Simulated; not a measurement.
# C2H5GaO2: results and run times by method

C2H5GaO2 (SMILES C1C[O][GaH][O]1) has 10 atoms, and is taken here as neutral and with spin multiplicity 1. A run at the CCSD(T)/def2-TZVPP level (242 basis functions) finished in 3.6 min, on 4 threads of an Arm Neoverse V1.

Neighbour distances include: Ga–O 1.79 Å, C–O 1.42 Å, C–C 1.53 Å, Ga–H 1.53 Å. Single points, run with an electronic-structure code. Hardware for each run: 4 threads of an Arm Neoverse V1.

| Method | Basis | Energy (hartree) | Correlation energy (hartree) | HOMO–LUMO gap (eV) | Dipole (D) | Wall time | Notes |
| --- | --- | --- | --- | --- | --- | --- | --- |
| LDA | def2-TZVPP (242 functions) | −2149.81706 | – | 4.19 | – | 1.2 s |  |
| BLYP-D4 | def2-TZVPP (242 functions) | −2154.66749 | – | 4.25 | – | 2.1 s |  |
| B97M-V | def2-TZVPP (242 functions) | −2154.23144 | – | 4.73 | – | 11 s |  |
| r²SCAN-D4 | def2-TZVPP (242 functions) | −2154.51669 | – | 4.86 | 0.47 | 6.0 s | also forces |
| HF | x2c-TZVPPall (242 functions) | −2170.82126 | – | – | 0.80 | 19 s | also forces |
| HSE06-D4 | def2-TZVPP (242 functions) | −2154.12910 | – | 5.75 | – | 3.8 s |  |
| PBE0-D4 | def2-TZVPP (242 functions) | −2154.14125 | – | 6.52 | – | 3.4 s |  |
| ωB97X-V | def2-TZVPP (242 functions) | −2154.39656 | – | 10.89 | – | 9.0 s |  |
| B2PLYP | def2-TZVPP (242 functions) | −2154.11263 | – | – | – | 6.5 s | 13 frozen orbitals |
| MP2 | def2-QZVPP (467 functions) | −2153.13301 | −1.34136 | – | – | 27 s | 13 frozen orbitals |
| RPA@PBE | def2-TZVPP (242 functions) | −2153.27438 | −1.61745 | – | – | 7.0 s | 13 frozen orbitals |
| CCSD(T) | def2-TZVPP (242 functions) | −2152.83296 | −1.09283 | – | – | 3.6 min | 13 frozen orbitals |

On like hardware and at like settings, B2PLYP/def2-TZVPP took about 5.2 times as long as LDA/def2-TZVPP, RPA@PBE/def2-TZVPP about 5.6 times and CCSD(T)/def2-TZVPP about 170 times. No ratio to LDA/def2-TZVPP is drawn for r²SCAN-D4/def2-TZVPP or MP2/def2-QZVPP, since the runs differ in settings.

The CCSD(T)/def2-TZVPP run was launched with `dft run in.yaml --threads 4 --pin off --events-out ev --progress --plain --max-ram 10444MiB`.

Each time is the wall time of a single run on a host shared with other jobs, which makes it rough. The times of the program are those of a development build of December 2026. Unless noted, its times include a search for a lower state from other starts. The results hold for the settings shown, and need not be converged.
